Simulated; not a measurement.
The cost of calculations on TaCl2F3

TaCl2F3 (SMILES [F][Ta]([F])([F])([Cl])[Cl]) has 6 atoms, and is taken here as neutral and with spin multiplicity 1. A run at the CCSD(T)/def2-TZVPP level (233 basis functions) took 80 s, on 4 threads of an AMD EPYC 9R45 (Zen 5). Every run below took under five minutes.

Neighbour distances: Ta–Cl 2.27 Å, Ta–F 1.85 to 1.87 Å. Single points, computed with an electronic-structure code. Settings: core potential. Each run used 4 threads of an AMD EPYC 9R45 (Zen 5).

Method        Basis                       Energy (hartree)  Correlation energy (hartree)  HOMO–LUMO gap (eV)  Dipole (D)  Wall time  Notes
BLYP-D4       def2-TZVPP (233 functions)  −1277.44561       –                             4.99                –           0.80 s
revPBE-D4     def2-TZVPP (233 functions)  −1277.26684       –                             5.06                –           0.80 s
B97M-V        def2-TZVPP (233 functions)  −1277.13006       –                             5.65                –           2.8 s
r²SCAN-D4     def2-TZVPP (233 functions)  −1277.32740       –                             5.51                0.52        1.9 s      also forces
HF            def2-TZVPD (255 functions)  −1274.20146       –                             –                   –           6.5 s
CAM-B3LYP-D4  def2-TZVPP (233 functions)  −1277.38586       –                             9.82                –           1.4 s
HSE06-D4      def2-TZVPP (233 functions)  −1276.83800       –                             6.53                –           1.4 s
PBE0-D4       def2-TZVPP (233 functions)  −1276.86630       –                             7.32                –           1.3 s
B2PLYP        def2-TZVPP (233 functions)  −1276.94189       –                             –                   –           2.0 s      13 frozen orbitals
MP2           def2-QZVPP (392 functions)  −1275.94084       −1.69276                      –                   –           4.8 s      13 frozen orbitals
RPA@PBE       def2-TZVPP (233 functions)  −1276.39395       −2.30024                      –                   –           2.0 s      13 frozen orbitals
CCSD(T)       def2-TZVPP (233 functions)  −1275.80786       −1.60014                      –                   –           80 s       13 frozen orbitals

At the same numerical settings on the same kind of machine, B2PLYP/def2-TZVPP took about 0.73 times as long as B97M-V/def2-TZVPP, RPA@PBE/def2-TZVPP about 0.73 times and CCSD(T)/def2-TZVPP about 29 times. A ratio under one can come from fewer iterations or a quieter host. No ratio to B97M-V/def2-TZVPP is drawn for MP2/def2-QZVPP, since the runs differ in settings.

The CCSD(T)/def2-TZVPP run was launched with:
    dft run in.yaml --threads 4 --pin off --events-out ev --progress --plain --max-ram 10444MiB

Each time is the wall time of a single run on a host shared with other jobs, which makes it rough. The times of the program are those of a development build of December 2026. Unless noted, its times include a search for a lower state from other starts. Results belong to these settings; their convergence is not shown here.
